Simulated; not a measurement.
# The cost of calculations on C3H11NTi

C3H11NTi has 16 atoms, and is taken here as neutral and with spin multiplicity 1. A run at the CCSD(T)/def2-SVP level (142 basis functions) took 65 s, on 2 threads of an Arm Neoverse V2. Every run below took under five minutes.

Neighbour distances: Ti–N 2.19 Å, Ti–C 1.84 to 2.10 Å, N–H 1.02 Å, C–H 1.10 to 1.11 Å. Single points, computed with an electronic-structure code. Each one ran with 2 threads of an Arm Neoverse V2.

| Method | Basis | Energy (hartree) | Correlation energy (hartree) | Wall time | Notes |
| --- | --- | --- | --- | --- | --- |
| MP2 | def2-TZVPP (342 functions) | −1024.08025 | −1.22886 | 21 s | 9 frozen orbitals |
| CCSD(T) | def2-SVP (142 functions) | −1023.57868 | −1.04601 | 65 s | 9 frozen orbitals |

No ratio is drawn from the two times, since the runs differ in settings.

Another geometry was used too. Neighbour distances: Ti–N 2.33 Å, Ti–C 1.89 to 2.08 Å, N–H 1.02 Å, C–H 1.10 Å. Single point, computed with an electronic-structure code. Settings: def2-SVP (142 functions); no search from other starts. r²SCAN-D4 took 4.8 s on 2 threads of an Arm Neoverse V2. Result: energy −1024.73098 hartree, HOMO–LUMO gap 2.20 eV.

The CCSD(T)/def2-SVP run was launched with `dft run input.yaml --threads 2 --pin off --max-ram 6090MiB --events-out events.jsonl --progress --plain --runs-dir runs`.

Times are wall-clock times, each measured once on a host shared with other jobs, which makes it rough. The program was a development build of December 2026, and later builds may differ in speed. Unless noted, its times include a search for a lower state from other starts. Results belong to these settings; their convergence is not shown here.
